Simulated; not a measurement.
# Hf2ReCu at 2 levels of theory: results, times and hardware

The system is a crystal of composition Hf2ReCu. A relaxation of cell and atoms at the r²SCAN level (4 atoms, 12×12×12 k mesh) took 3.9 min, on 1 thread of an Arm Neoverse V1.

Starting cell: 4 atoms, space group Fm-3m, edges of 4.624 Å, angles of 60°, 17.48 Å³ per atom. Relaxations of cell and atoms, run with an electronic-structure code. Settings: a 12×12×12 k mesh; no spin polarisation.

| Method | Basis | Relaxed volume (Å³/atom) | Gap (eV) | Wall time | Hardware |
| --- | --- | --- | --- | --- | --- |
| PBE | PAW, 420 eV | 17.46 | none | 40 s | 1 thread, Intel Xeon Platinum 8488C (Sapphire Rapids) |
| r²SCAN | PAW, 500 eV | 17.15 | none | 3.9 min | 1 thread, Arm Neoverse V1 |

No cost ratio is given, since the runs differ in hardware and settings.

The r²SCAN run was launched with `dft run input.yaml --threads 1 --pin off --max-ram 2560MiB --backend cpu --events-out ev --progress --plain --runs-dir out`.

Times are wall-clock times, each measured once on a shared host, where other jobs can slow it. The program was a development build of December 2026, and later builds may differ in speed. Results belong to these settings; their convergence is not shown here.
